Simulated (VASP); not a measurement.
# What PBE and r²SCAN cost for DyCu5

The system is a crystal of composition DyCu5. A run at the r²SCAN level (6 atoms, 4×4×4 k mesh) needed 17 min in VASP, with 1 MPI rank on an Intel Xeon.

Cell: 6 atoms, space group F-43m, edges of 4.969 Å, angles of 60°, 14.46 Å³ per atom. Single points with populations, run with VASP 6.6.1. Settings: spin-polarised.
- PBE (plane waves to 520 eV with PAW (Cu, Dy); 8×8×8 mesh; also field gradients): 22 min with 1 MPI rank on an AMD EPYC 7R13 (Zen 3); no gap, pressure 2.3 GPa, net moment 4.81 μB
- r²SCAN (plane waves to 800 eV with PAW (Cu, Dy); 4×4×4 mesh; total moment held; also fields on a grid): 17 min with 1 MPI rank on an Intel Xeon; pressure −1.6 GPa, net moment 5.88 μB

No cost ratio is given, since the runs differ in hardware and settings. The time of r²SCAN includes a first step with PBE, which took 8.9 min.

Each step of the r²SCAN run was launched with `mpirun -np 1 vasp_std > vasp.out`.

Times are wall-clock times, each measured once on a host shared with other jobs, which makes it rough. Some runs may not have reached the lowest state. The results hold for the settings shown, and need not be converged.
